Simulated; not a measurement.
# CH3ClS2W: results and run times by method

CH3ClS2W (SMILES [CH3][W](=[S])(=[S])[Cl]) has 8 atoms, and is taken here as neutral and with spin multiplicity 3, which need not be its ground state. A run at the CCSD(T)/def2-SVP level (115 basis functions) needed 76 s, on 2 threads of an Intel Xeon 6975P-C (Granite Rapids).

Neighbour distances: W–Cl 2.29 Å, W–S 2.19 Å, W–C 2.08 Å, C–H 1.10 to 1.11 Å. Single points, computed with an electronic-structure code. Settings: unrestricted; core potential. Each one ran with 2 threads of an Intel Xeon 6975P-C (Granite Rapids).
- MP2 (def2-TZVPP, 255 functions; 16 frozen orbitals): 87 s; energy −1361.86321 hartree, correlation energy −1.16062 hartree
- CCSD(T) (def2-SVP, 115 functions; 16 frozen orbitals): 76 s; energy −1361.12018 hartree, correlation energy −0.92123 hartree

No ratio is drawn from the two times, since the runs differ in settings. ⟨S²⟩ of the unrestricted determinant reaches 2.23, against 2.00 for a pure spin state. The T1 diagnostic reaches 0.076, so coupled cluster is less dependable here than usual.

Another geometry was used too. Neighbour distances: W–Cl 2.27 Å, W–S 2.12 Å, W–C 2.09 Å, C–H 1.10 Å. Single point, run with an electronic-structure code. Settings: def2-TZVPD (245 functions); unrestricted; core potential. PBE0 took 39 s on 2 threads of an Intel Xeon 6975P-C (Granite Rapids). Result: energy −1363.24538 hartree.

The CCSD(T)/def2-SVP run was launched with `dft run input.yaml --threads 2 --pin off --max-ram 5220MiB --events-out events.jsonl --progress --plain --runs-dir runs`.

Each time is the wall time of a single run on a host shared with other jobs, which makes it rough. The program was a development build of December 2026, and later builds may differ in speed. Unless noted, its times include a search for a lower state from other starts. Results belong to these settings; their convergence is not shown here.
